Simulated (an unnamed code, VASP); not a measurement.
# Mo at 5 levels of theory: results, times and hardware

The system is a periodic cell of composition Mo. A run at the HSE06 level (1 atom, 1×1×1 k mesh) finished in 14 s in the unnamed code, on 4 threads of an Arm Neoverse V2.

Cell: 1 atom, edges of 14.000, 14.400 and 14.800 Å, angles of 90°. Single points, run with the unnamed code. Settings: a 1×1×1 k mesh; spin-polarised; symmetry off. Each run used 4 threads of an Arm Neoverse V2.

| Method | Basis | Gap (eV) | Net moment (μB) | Wall time | Notes |
| --- | --- | --- | --- | --- | --- |
| PBE | PAW (another set), 420 eV | 2.91 | 6.00 | 12 s |  |
| PBEsol | PAW (another set), 420 eV | 2.89 | 6.00 | 10 s |  |
| r²SCAN | PAW (another set), 500 eV | 3.70 | 6.00 | 8.5 min | also fields on a grid |
| HSE06 | PAW (another set), 420 eV | 3.59 | 6.00 | 14 s |  |
| PBE0 | PAW (another set), 420 eV | 4.20 | 6.00 | 14 s |  |

No ratio to PBE is drawn for r²SCAN, HSE06 or PBE0, because of different settings or searches for a lower state. From PBE to HSE06 the gap goes from 2.91 to 3.59 eV.

The cell is the same as above. Single points with populations, run with VASP 6.6.1. Settings: a 1×1×1 k mesh; spin-polarised; symmetry off.

| Method | Basis | Gap (eV) | Net moment (μB) |
| --- | --- | --- | --- |
| PBE | PAW (Mo_sv), 520 eV | 2.90 | 6.00 |
| r²SCAN | PAW (Mo_sv), 440 eV | 3.69 | 6.00 |
| HSE06 | PAW (Mo_sv), 520 eV | 3.54 | 6.00 |

The gap is 0.64 eV wider with HSE06 than with PBE.

The HSE06 (unnamed code) run was launched with `dft run input.yaml --threads 4 --pin off --max-ram 10240MiB --backend cpu --events-out ev --progress --plain --runs-dir out`.

Each time is the wall time of a single run on a shared host, where other jobs can slow it. The unnamed code was a development build of December 2026, and later builds may differ in speed. With spin, its times can include a search for a lower state. Gaps lie between the cell's highest filled and lowest empty level on the k mesh. Results belong to these settings; their convergence is not shown here.
